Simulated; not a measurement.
# What PBE and r²SCAN cost for Ta5Br3

The system is a crystal of composition Ta5Br3. A run at the r²SCAN level (8 atoms, 10×6×4 k mesh) took 2.4 min, on 1 thread of an AMD EPYC (Zen 3). Every run below took under ten minutes.

Starting cell: 8 atoms, space group Pmmm, edges of 3.138, 5.014 and 9.948 Å, angles of 90°, 19.57 Å³ per atom. Relaxation of cell and atoms, computed with an electronic-structure code. Further output: fields on a grid. Settings: plane waves to 420 eV with PAW; a 10×6×4 k mesh; no spin polarisation. PBE took 8.0 min on 1 thread of an AMD EPYC (Zen 3). Result: relaxed volume 19.42 Å³/atom, no gap.

Another cell: 8 atoms, space group Pmmm, edges of 3.140, 4.976 and 9.943 Å, angles of 90°, 19.42 Å³ per atom. Single point with forces and stress, computed with an electronic-structure code. Settings: plane waves to 500 eV with PAW; a 10×6×4 k mesh; no spin polarisation. r²SCAN took 2.4 min on 1 thread of an AMD EPYC (Zen 3). Result: no gap, pressure −1.7 GPa, largest force 0.092 eV/Å.

The r²SCAN run was launched with `dft run input.yaml --threads 1 --pin off --max-ram 2560MiB --backend cpu --events-out ev --progress --plain --runs-dir out`.

Each time is the wall time of a single run on a shared host, where other jobs can slow it. The times of the program are those of a development build of December 2026. Results belong to these settings; their convergence is not shown here.
